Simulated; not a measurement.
# What PBE and B3LYP cost for AuCl4

AuCl4 has 5 atoms, and is taken here with a charge of −1 and with spin multiplicity 3, which need not be its ground state. A run at the B3LYP-D4/def2-TZVPD level (227 basis functions) needed 9.5 s, on 4 threads of an AMD EPYC 7B13 (Zen 3), building on an earlier run.

Neighbour distances: Au–Cl 2.39 to 2.59 Å. Single points, run with an electronic-structure code. Settings: def2-TZVPD (227 functions); unrestricted; no search from other starts; core potential; started from an earlier run. Hardware for each run: 4 threads of an AMD EPYC 7B13 (Zen 3).

| Method | Energy (hartree) | Wall time |
| --- | --- | --- |
| PBE-D4 | −1976.05055 | 4.6 s |
| B97M-V | −1976.25335 | 14 s |
| r²SCAN-D4 | −1976.69052 | 9.5 s |
| HF | −1972.95230 | 14 s |
| B3LYP-D4 | −1976.86417 | 9.5 s |
| BHLYP-D4 | −1976.60226 | 12 s |
| PBE0-D4 | −1976.13454 | 9.5 s |

No ratio to PBE-D4 is drawn for the higher levels, because of a start from an earlier run.

The B3LYP-D4 run was launched with `dft run in.yaml --threads 4 --pin off --events-out ev --progress --plain --max-ram 3916MiB`.

Times are wall-clock times, each measured once on a shared host, where other jobs can slow it. The program was a development build of December 2026, and later builds may differ in speed. The results hold for the settings shown, and need not be converged.
